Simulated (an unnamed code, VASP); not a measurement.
# How long does G₀W₀@PBE take for LuP?

The system is a crystal of composition LuP. A run at the G₀W₀@PBE level (2 atoms, 4×4×4 k mesh) took 3.3 min in VASP, with 1 MPI rank on an Intel Xeon.

Cell: 2 atoms, space group F-43m, edges of 4.340 Å, angles of 60°, 28.90 Å³ per atom. Single points, run with VASP 6.6.1. Settings: no spin polarisation.

| Method | Basis | k mesh | Gap (eV) | Pressure (GPa) | Wall time | Hardware | Notes |
| --- | --- | --- | --- | --- | --- | --- | --- |
| PBE | PAW (Lu, P), 600 eV | 4×4×4 | 1.67 | 0.9 | 12 s | 1 MPI rank, Intel Xeon | also fields on a grid |
| r²SCAN | PAW (Lu, P), 660 eV | 4×4×4 | 1.98 | 0.3 | 38 s | 1 MPI rank, Intel Xeon | also fields on a grid |
| HF | PAW (Lu, P), 520 eV | 4×4×4 | 8.09 | 7.9 | 25 min | 1 MPI rank, Intel Xeon Platinum 8488C (Sapphire Rapids) | also fields on a grid |
| HSE06 | PAW (Lu, P), 520 eV | 4×4×4 | 2.43 | 1.2 | 25 min | 1 MPI rank, Intel Xeon | also fields on a grid |
| PBE0 | PAW (Lu, P), 520 eV | 6×6×6 | 3.13 | 1.0 | 2.6 h | 1 MPI rank, AMD EPYC (Zen 5) |  |
| G₀W₀@LDA | PAW (Lu, P_GW), 500 eV | 4×4×4 | 2.36 | – | 3.2 min | 1 MPI rank, Intel Xeon | 75 bands; screening to 80 eV; PRECFOCK = Fast |
| G₀W₀@PBE | PAW (Lu, P_GW), 500 eV | 4×4×4 | 2.40 | – | 3.3 min | 1 MPI rank, Intel Xeon | 75 bands; screening to 80 eV; PRECFOCK = Fast |
| G₀W₀@PBEsol | PAW (Lu, P_GW), 500 eV | 4×4×4 | 2.32 | – | 6.9 min | 1 MPI rank, AMD EPYC (Zen 5) | 166 bands; screening to 60 eV; PRECFOCK = Fast |

No ratio to PBE is drawn for the higher levels, since the runs differ in hardware or settings. The 2.36 eV of G₀W₀@LDA is a quasiparticle gap; its starting point has 1.52 eV. The times of r²SCAN, HF, HSE06 and PBE0 include a first step with PBE, which took 9.4 s, 7.6 s, 12 s and 16 s. Of the 6.9 min for G₀W₀@PBEsol, the GW step itself took 5.6 min.

Starting cell: 2 atoms, space group F-43m, edges of 4.305 Å, angles of 60°, 28.20 Å³ per atom. Relaxation of cell and atoms, run with the unnamed code. Further output: fields on a grid. Settings: plane waves to 500 eV with PAW; a 6×6×6 k mesh; no spin polarisation; r²SCAN+rVV10. Result: relaxed volume 28.61 Å³/atom, gap 1.92 eV.

Each step of the G₀W₀@PBE run was launched with `mpirun -np 1 vasp_std > vasp.out`.

Each time is the wall time of a single run on a shared host, where other jobs can slow it. Gaps are read on the k mesh, which can miss the band edges. The results hold for the settings shown, and need not be converged.
